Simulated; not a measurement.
# Si3H4BrF at 3 levels of theory: results, times and hardware

Si3H4BrF (SMILES F[SiH2][SiH2][Si]Br) has 9 atoms, and is taken here as neutral and with spin multiplicity 1. A run at the CCSD(T)/def2-SVP level (120 basis functions) needed 20 s, on 2 threads of an Intel Xeon Platinum 8375C (Ice Lake). Every run below took under a minute.

Neighbour distances: Si–Br 2.29 Å, Si–Si 2.33 to 2.44 Å, Si–F 1.69 Å, Si–H 1.49 to 1.50 Å. Single points, computed with an electronic-structure code. Each run used 2 threads of an Intel Xeon Platinum 8375C (Ice Lake).
- MP2 (def2-TZVPP, 261 functions; 25 frozen orbitals): 16 s; energy −3541.97702 hartree, correlation energy −0.87128 hartree
- CCSD(T) (def2-SVP, 120 functions; 25 frozen orbitals): 20 s; energy −3541.11676 hartree, correlation energy −0.76178 hartree

No ratio is drawn from the two times, since the runs differ in settings.

Another geometry was used too. Neighbour distances: Si–Br 2.32 Å, Si–Si 2.32 Å, Si–F 1.62 Å, Si–H 1.46 to 1.48 Å. Single point, computed with an electronic-structure code. Settings: def2-SVP (120 functions); no search from other starts. r²SCAN-D4 took 2.3 s on 2 threads of an Intel Xeon Platinum 8375C (Ice Lake). Result: energy −3544.12321 hartree, HOMO–LUMO gap 1.68 eV.

The CCSD(T)/def2-SVP run was launched with `dft run input.yaml --threads 2 --pin off --max-ram 4350MiB --events-out events.jsonl --progress --plain --runs-dir runs`.

Times are wall-clock times, each measured once on a shared host, where other jobs can slow it. The times of the program are those of a development build of December 2026. Unless noted, its times include a search for a lower state from other starts. The results hold for the settings shown, and need not be converged.
